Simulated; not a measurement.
How long does r²SCAN take for BSiHOF2?

BSiHOF2 (SMILES O=[Si+][BH-](F)F) has 6 atoms, and is taken here as neutral and with spin multiplicity 1. A run at the r²SCAN-D4/def2-SVP level (79 basis functions) finished in 0.95 s, on 1 thread of an Intel Xeon 6975P-C (Granite Rapids). Every run below took under ten seconds.

Neighbour distances: Si–O 1.50 Å, B–Si 2.16 Å, B–F 1.36 Å, B–H 1.18 Å. Single points, run with an electronic-structure code. Hardware for each run: 1 thread of an Intel Xeon 6975P-C (Granite Rapids).

Method     Basis                    Energy (hartree)  HOMO–LUMO gap (eV)  Wall time  Notes
r²SCAN-D4  def2-SVP (79 functions)  −589.43900        3.99                0.95 s     no search from other starts
HF         STO-3G (30 functions)    −580.49383        –                   0.14 s

No ratio is drawn from the two times, since the runs differ in settings.

The r²SCAN-D4/def2-SVP run was launched with:
    dft run input.yaml --threads 1 --pin off --max-ram 2610MiB --events-out events.jsonl --progress --plain --runs-dir runs

Times are wall-clock times, each measured once on a host shared with other jobs, which makes it rough. The program was a development build of December 2026, and later builds may differ in speed. Unless noted, its times include a search for a lower state from other starts. The results hold for the settings shown, and need not be converged.
